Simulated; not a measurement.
GeSi2H4Se: results and run times by method

GeSi2H4Se (SMILES [SiH]1=[Se]=[GeH][SiH2]1) has 8 atoms, and is taken here as neutral and with spin multiplicity 1. A run at the r²SCAN-D4/def2-SVP level (120 basis functions) needed 2.5 s, on 2 threads of an Arm Neoverse V2. Every run below took under ten seconds.

Neighbour distances include: Ge–Se 2.65 Å, Si–Se 2.20 Å, Ge–Si 2.54 Å, Si–Si 2.36 Å. Single points, run with an electronic-structure code. Each one ran with 2 threads of an Arm Neoverse V2.

Method     Basis                     Energy (hartree)  Wall time  Notes
r²SCAN-D4  def2-SVP (120 functions)  −5059.14052       2.5 s      no search from other starts
HF         STO-3G (58 functions)     −4998.80275       0.36 s

No ratio is drawn from the two times, since the runs differ in settings.

The r²SCAN-D4/def2-SVP run was launched with:
    dft run input.yaml --threads 2 --pin off --max-ram 4350MiB --events-out events.jsonl --progress --plain --runs-dir runs

Times are wall-clock times, each measured once on a host shared with other jobs, which makes it rough. The times of the program are those of a development build of December 2026. Unless noted, its times include a search for a lower state from other starts. The results hold for the settings shown, and need not be converged.
